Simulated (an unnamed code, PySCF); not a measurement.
# What r²SCAN and CCSD(T) cost for C3H7BOSi

C3H7BOSi (SMILES C#CB(C)O[SiH3]) has 13 atoms, and is taken here as neutral and with spin multiplicity 1. A run at the CCSD(T)/def2-SVP level (123 basis functions) finished in 26 s in the unnamed code, on 2 threads of an Intel Xeon at 2.7 GHz.

Neighbour distances include: Si–O 1.67 Å, B–O 1.36 Å, C–C 1.22 Å, B–C 1.54 to 1.57 Å. Single points, run with the unnamed code. Each one ran with 2 threads of an Intel Xeon at 2.7 GHz.
- MP2 (def2-TZVPP, 295 functions; 10 frozen orbitals): 19 s; energy −507.23466 hartree, correlation energy −0.92776 hartree
- CCSD(T) (def2-SVP, 123 functions; 10 frozen orbitals): 26 s; energy −506.78680 hartree, correlation energy −0.83612 hartree

No cost ratio is given, since the runs differ in settings.

Another geometry was used too. Neighbour distances include: Si–O 1.61 Å, B–O 1.33 Å, C–C 1.20 Å, B–C 1.53 to 1.59 Å. NMR calculation with field gradients, run with PySCF 2.14.0 (with in-house routines). Settings: pcSseg-1 (144 functions); density fitting; PBE0. Result: mean C shielding 118.0 ppm, mean H shielding 28.84 ppm, HOMO–LUMO gap 7.14 eV.

Neighbour distances include: Si–O 1.61 Å, B–O 1.33 Å, C–C 1.20 Å, B–C 1.53 to 1.59 Å. Single point, run with the unnamed code. Settings: def2-SVP (123 functions); no search from other starts. r²SCAN-D4 took 2.2 s on 2 threads of an Intel Xeon at 2.7 GHz. Result: energy −507.70608 hartree.

The CCSD(T)/def2-SVP run was launched with `dft run input.yaml --threads 2 --pin off --max-ram 4350MiB --events-out events.jsonl --progress --plain --runs-dir runs`.

Each time is the wall time of a single run on a shared host, where other jobs can slow it. The unnamed code was a development build of December 2026, and later builds may differ in speed. Unless noted, its times include a search for a lower state from other starts. The results hold for the settings shown, and need not be converged.
